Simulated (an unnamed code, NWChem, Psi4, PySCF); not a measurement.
# The cost of calculations on CH6N2

CH6N2 (SMILES CNN) has 9 atoms, and is taken here as neutral and with spin multiplicity 1. A run at the CCSD(T)/aug-cc-pVDZ level (123 basis functions) finished in 17 s in the unnamed code, on 1 thread of an Arm Neoverse V1.

Neighbour distances: N–N 1.41 Å, C–N 1.44 Å, N–H 1.01 to 1.02 Å, C–H 1.09 to 1.10 Å. Single points, computed with the unnamed code. Hardware for each run: 1 thread of an Arm Neoverse V1.

| Method | Basis | Energy (hartree) | Correlation energy (hartree) | HOMO–LUMO gap (eV) | Wall time | Notes |
| --- | --- | --- | --- | --- | --- | --- |
| BLYP | cc-pVDZ (72 functions) | −151.10102 | – | 5.44 | 4.2 s |  |
| PBE | cc-pVDZ (72 functions) | −150.98112 | – | 5.61 | 4.2 s |  |
| r²SCAN | cc-pVDZ (72 functions) | −151.08610 | – | 6.72 | 7.2 s |  |
| HF | cc-pVDZ (72 functions) | −150.21867 | – | 15.11 | 1.5 s |  |
| B3LYP | cc-pVDZ (72 functions) | −151.17709 | – | 7.46 | 4.8 s |  |
| HSE06 | cc-pVDZ (72 functions) | −150.99253 | – | 7.34 | 4.8 s |  |
| PBE0 | cc-pVDZ (72 functions) | −151.00072 | – | 8.13 | 5.1 s |  |
| PBE-QIDH | cc-pVDZ (72 functions) | −150.94079 | – | – | 6.3 s | 3 frozen orbitals |
| MP2 | cc-pVDZ (72 functions) | −150.70951 | −0.49084 | – | 1.6 s | 3 frozen orbitals |
| RPA@PBE | cc-pVDZ (72 functions) | −150.99066 | −0.79306 | – | 7.2 s | 3 frozen orbitals |
| CCSD(T) | cc-pVDZ (72 functions) | −150.76143 | −0.54277 | – | 2.6 s | 3 frozen orbitals |
| CCSD(T) | aug-cc-pVDZ (123 functions) | −150.80418 | −0.57150 | – | 17 s | 3 frozen orbitals |

On like hardware and at like settings, PBE-QIDH/cc-pVDZ took about 1.5 times as long as PBE/cc-pVDZ, MP2/cc-pVDZ about 0.39 times and RPA@PBE/cc-pVDZ about 1.7 times. A ratio under one can come from fewer iterations or a quieter host. No ratio to PBE/cc-pVDZ is drawn for CCSD(T)/cc-pVDZ or CCSD(T)/aug-cc-pVDZ, since the runs differ in settings. MP2/cc-pVDZ gives 90 % of the correlation energy of CCSD(T)/cc-pVDZ.

The geometry is the same as above. Single points, run with Psi4 1.11. Settings: cc-pVDZ (72 functions).

| Method | Energy (hartree) | Correlation energy (hartree) | HOMO–LUMO gap (eV) | Dipole (D) | Hardware | Notes |
| --- | --- | --- | --- | --- | --- | --- |
| revPBE | −151.12948 | – | 5.67 | 1.79 | 1 thread, AMD EPYC 7R43 (Zen 3) |  |
| r²SCAN | −151.08610 | – | 6.72 | 1.83 | 1 thread, AMD EPYC 7R43 (Zen 3) |  |
| HF | −150.21867 | – | 15.11 | 1.93 | 1 thread, Intel Xeon Platinum 8259CL (Cascade Lake) | also forces |
| PBE0 | −151.00072 | – | 8.13 | 1.86 | 1 thread, AMD EPYC 7R43 (Zen 3) |  |
| DSD-PBEP86 | −150.85756 | – | – | – | 1 thread, Intel Xeon Platinum 8259CL (Cascade Lake) | 3 frozen orbitals; density fitting for correlation |
| MP2 | −150.70951 | −0.49084 | – | – | 1 thread, Intel Xeon Platinum 8259CL (Cascade Lake) | 3 frozen orbitals |
| MP3 | −150.74148 | −0.52281 | – | – | 1 thread, Intel Xeon Platinum 8259CL (Cascade Lake) | 3 frozen orbitals |
| CCSD(T) | −150.76143 | −0.54277 | – | – | 1 thread, Intel Xeon Platinum 8259CL (Cascade Lake) | 3 frozen orbitals |

MP2 gives 90 % of the correlation energy of CCSD(T).

The geometry is the same as above. Single points, computed with NWChem 7.3.0.

| Method | Basis | Energy (hartree) | Correlation energy (hartree) | HOMO–LUMO gap (eV) | Dipole (D) | Hardware | Notes |
| --- | --- | --- | --- | --- | --- | --- | --- |
| SVWN5 | def2-SVP (72 functions) | −149.76401 | – | 5.45 | 1.99 | 1 thread, Intel Xeon Platinum 8259CL (Cascade Lake) | also forces |
| r²SCAN | cc-pVDZ (72 functions) | −151.08610 | – | 6.72 | 1.83 | 1 thread, Intel Xeon Platinum 8488C (Sapphire Rapids) | also forces |
| HF | def2-SVP (72 functions) | −150.09544 | – | 14.97 | 2.03 | 1 thread, Intel Xeon Platinum 8259CL (Cascade Lake) | also forces |
| PBE0 | def2-SVP (72 functions) | −150.88192 | – | 8.05 | 1.96 | 1 thread, Intel Xeon Platinum 8259CL (Cascade Lake) | also forces |
| B2PLYP | cc-pVDZ (72 functions) | −151.01048 | – | – | – | 1 thread, Intel Xeon 6975P-C (Granite Rapids) | 3 frozen orbitals |
| MP2 | cc-pVDZ (72 functions) | −150.70951 | −0.49084 | – | – | 1 thread, Intel Xeon Platinum 8259CL (Cascade Lake) | 3 frozen orbitals; also forces |
| MP3 | cc-pVDZ (72 functions) | −150.74148 | −0.52281 | – | – | 1 thread, Intel Xeon 6975P-C (Granite Rapids) | 3 frozen orbitals |
| CCSD(T) | cc-pVDZ (72 functions) | −150.76143 | −0.54277 | – | – | 1 thread, Intel Xeon Platinum 8259CL (Cascade Lake) | 3 frozen orbitals |

MP2/cc-pVDZ gives 90 % of the correlation energy of CCSD(T)/cc-pVDZ.

The geometry is the same as above. Single points, computed with PySCF 2.14.0. Settings: cc-pVDZ (72 functions). Each one ran with 1 thread of an Arm Neoverse V1.

| Method | Energy (hartree) | Correlation energy (hartree) | HOMO–LUMO gap (eV) | Dipole (D) | Notes |
| --- | --- | --- | --- | --- | --- |
| PBE | −150.98112 | – | 5.61 | 1.81 |  |
| r²SCAN | −151.08609 | – | 6.72 | 1.83 |  |
| B3LYP | −151.17709 | – | 7.46 | 1.83 |  |
| B2PLYP | −151.01048 | – | – | – | 3 frozen orbitals |
| CCSD(T) | −150.76143 | −0.54277 | – | – | 3 frozen orbitals |

The CCSD(T)/aug-cc-pVDZ run was launched with `dft run in.yaml --threads 1 --pin off --max-ram 3480MiB --events-out events.jsonl --progress --plain --runs-dir runs`.

Each time is the wall time of a single run on a host shared with other jobs, which makes it rough. The times of the unnamed code are those of a development build of December 2026. Unless noted, its times include a search for a lower state from other starts. Results belong to these settings; their convergence is not shown here.
